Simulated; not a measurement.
# AlGeSiH7: results and run times by method

AlGeSiH7 (SMILES [AlH2][GeH2][SiH3]) has 10 atoms, and is taken here as neutral and with spin multiplicity 1. A run at the CCSD(T)/def2-TZVP level (164 basis functions) needed 38 s, on 2 threads of an Intel Xeon Platinum 8259CL (Cascade Lake).

Neighbour distances include: Ge–Si 2.39 Å, Al–Ge 2.47 Å, Ge–H 1.55 Å, Si–H 1.49 to 1.50 Å. Single points, run with an electronic-structure code. Each one ran with 2 threads of an Intel Xeon Platinum 8259CL (Cascade Lake).
- PBE0 (def2-TZVPD, 203 functions; also forces): 11 s; energy −2612.62397 hartree, HOMO–LUMO gap 5.27 eV, dipole 0.33 D
- CCSD(T) (def2-TZVP, 164 functions; 19 frozen orbitals): 38 s; energy −2610.81965 hartree, correlation energy −0.52472 hartree

No ratio is drawn from the two times, since the runs differ in settings.

Another geometry was used too. Neighbour distances include: Ge–Si 2.37 Å, Al–Ge 2.41 Å, Ge–H 1.55 to 1.56 Å, Si–H 1.46 to 1.47 Å. Single point, computed with an electronic-structure code. Settings: def2-SVP (103 functions); no search from other starts. r²SCAN-D4 took 1.8 s on 2 threads of an Intel Xeon Platinum 8259CL (Cascade Lake). Result: energy −2612.60145 hartree, HOMO–LUMO gap 4.46 eV.

The CCSD(T)/def2-TZVP run was launched with `dft run input.yaml --threads 2 --pin off --max-ram 4350MiB --events-out events.jsonl --progress --plain --runs-dir runs`.

Times are wall-clock times, each measured once on a shared host, where other jobs can slow it. The program was a development build of December 2026, and later builds may differ in speed. Unless noted, its times include a search for a lower state from other starts. Results belong to these settings; their convergence is not shown here.
